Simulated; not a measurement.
# How long does CCSD(T) take for H2S2O2?

H2S2O2 (SMILES OSOS) has 6 atoms, and is taken here as neutral and with spin multiplicity 1. A run at the CCSD(T)/def2-TZVPP level (174 basis functions) finished in 82 s, on 2 threads of an Arm Neoverse N1. Every run below took under five minutes.

Neighbour distances: S–O 1.63 to 1.69 Å, S–H 1.35 Å, O–H 0.97 Å. Single points, computed with an electronic-structure code. Settings: def2-TZVPP (174 functions). Each one ran with 2 threads of an Arm Neoverse N1.
- PBE-D4: 2.9 s; energy −947.58493 hartree
- r²SCAN-D4: 6.5 s; energy −947.93937 hartree
- B3LYP-D4: 4.6 s; energy −948.10814 hartree
- PBE0-D4: 4.2 s; energy −947.63297 hartree, HOMO–LUMO gap 5.36 eV
- ωB97M-V: 14 s; energy −947.98465 hartree
- CCSD(T) (12 frozen orbitals): 82 s; energy −946.86409 hartree, correlation energy −0.89661 hartree

On like hardware and at like settings, r²SCAN-D4 took about 2.3 times as long as PBE-D4, ωB97M-V about 4.7 times and CCSD(T) about 29 times.

The CCSD(T) run was launched with `dft run in.yaml --threads 2 --pin off --events-out ev --progress --plain --max-ram 4352MiB`.

Each time is the wall time of a single run on a host shared with other jobs, which makes it rough. The times of the program are those of a development build of December 2026. Unless noted, its times include a search for a lower state from other starts. The results hold for the settings shown, and need not be converged.
